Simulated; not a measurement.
# Timings for CH4ClFO2Sn: PBE, CCSD(T) and more

CH4ClFO2Sn has 10 atoms, and is taken here with a charge of +1 and with spin multiplicity 2. A run at the CCSD(T)/def2-TZVPP level (272 basis functions) took 37 s, on one NVIDIA H100 GPU and 2 threads of an AMD EPYC 7R13 (Zen 3).

Neighbour distances include: Sn–Cl 2.30 Å, Sn–F 1.89 Å, Sn–O 1.92 to 1.93 Å, C–O 1.42 Å. Single points, run with an electronic-structure code. Settings: unrestricted; core potential. Each one ran with one NVIDIA H100 GPU and 2 threads of an AMD EPYC 7R13 (Zen 3).

| Method | Basis | Energy (hartree) | Correlation energy (hartree) | Wall time | Notes |
| --- | --- | --- | --- | --- | --- |
| PBE-D4 | def2-TZVPP (272 functions) | −964.68272 | – | 8.0 s |  |
| r²SCAN-D4 | def2-TZVPP (272 functions) | −965.08023 | – | 9.0 s |  |
| B3LYP-D4 | def2-TZVPP (272 functions) | −965.25232 | – | 12 s |  |
| PBE0-D4 | def2-TZVPP (272 functions) | −964.70870 | – | 9.6 s |  |
| ωB97M-V | def2-TZVPP (272 functions) | −964.99078 | – | 6.0 s |  |
| B2PLYP | def2-TZVPP (272 functions) | −964.62645 | – | 10 s | 13 frozen orbitals |
| MP2 | def2-QZVPP (500 functions) | −963.78003 | −1.65053 | 15 s | 13 frozen orbitals |
| CCSD(T) | def2-TZVPP (272 functions) | −963.52866 | −1.43061 | 37 s | 13 frozen orbitals |

No ratio to PBE-D4/def2-TZVPP is drawn for the higher levels, because of different settings or searches for a lower state.

The CCSD(T)/def2-TZVPP run was launched with `dft run in.yaml --threads 2 --pin off --events-out ev --progress --plain --max-ram 20480MiB --backend cuda --devices 0, --max-vram 18GiB`.

Each time is the wall time of a single run on a shared host, where other jobs can slow it. Other jobs may have used the GPU too. The times of the program are those of a development build of December 2026. Unless noted, its times include a search for a lower state from other starts. The results hold for the settings shown, and need not be converged.
